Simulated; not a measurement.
# InSiPH5O: results and run times by method

InSiPH5O has 9 atoms, and is taken here with a charge of +1 and with spin multiplicity 1. A run at the r²SCAN-D4/def2-SVP level (101 basis functions) needed 2.2 s, on 2 threads of an Intel Xeon Platinum 8259CL (Cascade Lake). Every run below took under ten seconds.

Neighbour distances include: In–O 2.25 Å, Si–P 2.28 Å, P–O 1.53 Å, P–H 1.39 Å. Single points, run with an electronic-structure code. Each run used 2 threads of an Intel Xeon Platinum 8259CL (Cascade Lake).

| Method | Basis | Energy (hartree) | HOMO–LUMO gap (eV) | Wall time | Notes |
| --- | --- | --- | --- | --- | --- |
| r²SCAN-D4 | def2-SVP (101 functions) | −898.73948 | 5.34 | 2.2 s | no search from other starts; core potential |
| HF | STO-3G (55 functions) | −6381.98196 | – | 0.79 s |  |

No cost ratio is given, since the runs differ in settings.

The r²SCAN-D4/def2-SVP run was launched with `dft run input.yaml --threads 2 --pin off --max-ram 4350MiB --events-out events.jsonl --progress --plain --runs-dir runs`.

Times are wall-clock times, each measured once on a shared host, where other jobs can slow it. The times of the program are those of a development build of December 2026. Unless noted, its times include a search for a lower state from other starts. The results hold for the settings shown, and need not be converged.
